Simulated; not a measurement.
# C5H10O2 at 3 levels of theory: results, times and hardware

C5H10O2 (SMILES COC1OCC1C) has 17 atoms, and is taken here as neutral and with spin multiplicity 1. A run at the CCSD(T)/def2-SVP level (148 basis functions) took 32 s, on 2 threads of an Intel Xeon Gold 6455B (Sapphire Rapids). Every run below took under a minute.

Neighbour distances: C–O 1.38 to 1.44 Å, C–C 1.51 to 1.54 Å, C–H 1.10 to 1.11 Å. Single points, computed with an electronic-structure code. Each run used 2 threads of an Intel Xeon Gold 6455B (Sapphire Rapids).
- MP2 (def2-TZVPP, 357 functions; 7 frozen orbitals): 9.6 s; energy −346.29963 hartree, correlation energy −1.32251 hartree
- CCSD(T) (def2-SVP, 148 functions; 7 frozen orbitals): 32 s; energy −345.74691 hartree, correlation energy −1.16568 hartree

No ratio is drawn from the two times, since the runs differ in settings.

Another geometry was used too. Neighbour distances: C–O 1.38 to 1.43 Å, C–C 1.52 to 1.54 Å, C–H 1.09 to 1.11 Å. Single point, run with an electronic-structure code. Settings: def2-SVP (148 functions); no search from other starts. r²SCAN-D4 took 1.5 s on 2 threads of an Intel Xeon Gold 6455B (Sapphire Rapids). Result: energy −346.49793 hartree, HOMO–LUMO gap 7.78 eV.

The CCSD(T)/def2-SVP run was launched with `dft run input.yaml --threads 2 --pin off --max-ram 5220MiB --events-out events.jsonl --progress --plain --runs-dir runs`.

Each time is the wall time of a single run on a shared host, where other jobs can slow it. The program was a development build of December 2026, and later builds may differ in speed. Unless noted, its times include a search for a lower state from other starts. The results hold for the settings shown, and need not be converged.
